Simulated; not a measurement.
# CH5Si2 at 6 levels of theory: results, times and hardware

CH5Si2 has 8 atoms, and is taken here with a charge of +1 and with spin multiplicity 1. A run at the CCSD(T)/def2-TZVPP level (185 basis functions) needed 24 s, on 2 threads of an Arm Neoverse V1. Every run below took under a minute.

Neighbour distances: Si–Si 2.27 Å, Si–C 1.84 Å, Si–H 1.49 to 1.69 Å, C–H 1.09 to 1.10 Å. Single points, run with an electronic-structure code. Settings: def2-TZVPP (185 functions). Each one ran with 2 threads of an Arm Neoverse V1.
- PBE-D4: 1.8 s; energy −619.43009 hartree
- r²SCAN-D4: 4.0 s; energy −619.69645 hartree
- B3LYP-D4: 2.4 s; energy −619.83569 hartree
- PBE0-D4: 2.5 s; energy −619.48870 hartree, HOMO–LUMO gap 3.65 eV
- ωB97M-V: 8.0 s; energy −619.71180 hartree
- CCSD(T) (11 frozen orbitals): 24 s; energy −618.79335 hartree, correlation energy −0.44403 hartree

At the same numerical settings on the same kind of machine, r²SCAN-D4 took about 2.2 times as long as PBE-D4, ωB97M-V about 4.5 times and CCSD(T) about 13 times.

The CCSD(T) run was launched with `dft run in.yaml --threads 2 --pin off --events-out ev --progress --plain --max-ram 4352MiB`.

Each time is the wall time of a single run on a shared host, where other jobs can slow it. The program was a development build of December 2026, and later builds may differ in speed. Unless noted, its times include a search for a lower state from other starts. The results hold for the settings shown, and need not be converged.
